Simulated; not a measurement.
# Timings for CFMgSi: r²SCAN and PBE0

CFMgSi (SMILES F[Si]1=[C+][Mg]1) has 4 atoms, and is taken here with a charge of +1 and with spin multiplicity 3, which need not be its ground state. A run at the PBE0/def2-TZVPD level (155 basis functions) needed 7.2 s, on 2 threads of an Arm Neoverse V1. Every run below took under ten seconds.

Neighbour distances: Mg–Si 2.81 Å, Si–F 1.56 Å, Si–C 1.68 Å, Mg–C 1.99 Å. Single point, computed with an electronic-structure code. Settings: def2-TZVPD (155 functions); unrestricted. PBE0 took 7.2 s on 2 threads of an Arm Neoverse V1. Result: energy −626.81368 hartree.

Another geometry was used too. Neighbour distances: Mg–Si 2.87 Å, Si–F 1.59 Å, Si–C 1.69 Å, Mg–C 2.01 Å. Single point, computed with an electronic-structure code. Settings: def2-SVP (64 functions); unrestricted; no search from other starts. r²SCAN-D4 took 2.0 s on 2 threads of an Arm Neoverse V1. Result: energy −626.71826 hartree.

The PBE0/def2-TZVPD run was launched with `dft run input.yaml --threads 2 --pin off --max-ram 4350MiB --events-out events.jsonl --progress --plain --runs-dir runs`.

Each time is the wall time of a single run on a shared host, where other jobs can slow it. The program was a development build of December 2026, and later builds may differ in speed. Unless noted, its times include a search for a lower state from other starts. Results belong to these settings; their convergence is not shown here.
